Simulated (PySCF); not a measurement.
# The cost of calculations on C3H5F3NSi

C3H5F3NSi (SMILES FC(F)(F)CC#[N+][SiH3]) has 13 atoms, and is taken here with a charge of +1 and with spin multiplicity 1. An NMR calculation at the PBE0/pcSseg-1 level (168 basis functions) finished in 39 s in PySCF, on 1 thread of an Arm Neoverse N1. Every run below took under a minute.

Neighbour distances include: Si–N 1.84 Å, C–F 1.32 to 1.33 Å, C–N 1.15 Å, C–C 1.41 to 1.56 Å. The geometry need not be a minimum. NMR calculations with fields on a grid, run with PySCF 2.14.0 (with in-house routines). Settings: pcSseg-1 (168 functions); density fitting; continuum solvent, acetonitrile. Hardware for each run: 1 thread of an Arm Neoverse N1.

| Method | Mean C shielding (ppm) | Mean H shielding (ppm) | HOMO–LUMO gap (eV) | Wall time |
| --- | --- | --- | --- | --- |
| PBE0 | 89.4 | 26.68 | 8.77 | 39 s |
| WP04 | 77.0 | 27.30 | 7.68 | 39 s |

Times are wall-clock times, each measured once on a shared host, where other jobs can slow it. Results belong to these settings; their convergence is not shown here.
